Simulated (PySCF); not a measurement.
# How long does PBE0 take for C8H5NO?

C8H5NO (SMILES N#Cc1cccccc1=O) has 15 atoms, and is taken here as neutral and with spin multiplicity 1. An NMR calculation at the PBE0/pcSseg-1 level (195 basis functions) took 30 s in PySCF, on 1 thread of an AMD EPYC 9R14 (Zen 4). Every run below took under a minute.

Neighbour distances: C–O 1.22 Å, C–N 1.15 Å, C–C 1.35 to 1.48 Å, C–H 1.08 to 1.09 Å. NMR calculations with field gradients and a triplet excitation, computed with PySCF 2.14.0 (with in-house routines). Settings: density fitting. Each run used 1 thread of an AMD EPYC 9R14 (Zen 4).
- PBE0 (pcSseg-1, 195 functions; also fields on a grid): 30 s; mean C shielding 40.2 ppm, mean H shielding 24.32 ppm, HOMO–LUMO gap 4.26 eV
- X3LYP (3-21G, 100 functions): 11 s; mean C shielding 78.5 ppm, mean H shielding 26.13 ppm, HOMO–LUMO gap 4.09 eV

No ratio is drawn from the two times, since the runs differ in settings.

Each time is the wall time of a single run on a shared host, where other jobs can slow it. The results hold for the settings shown, and need not be converged.
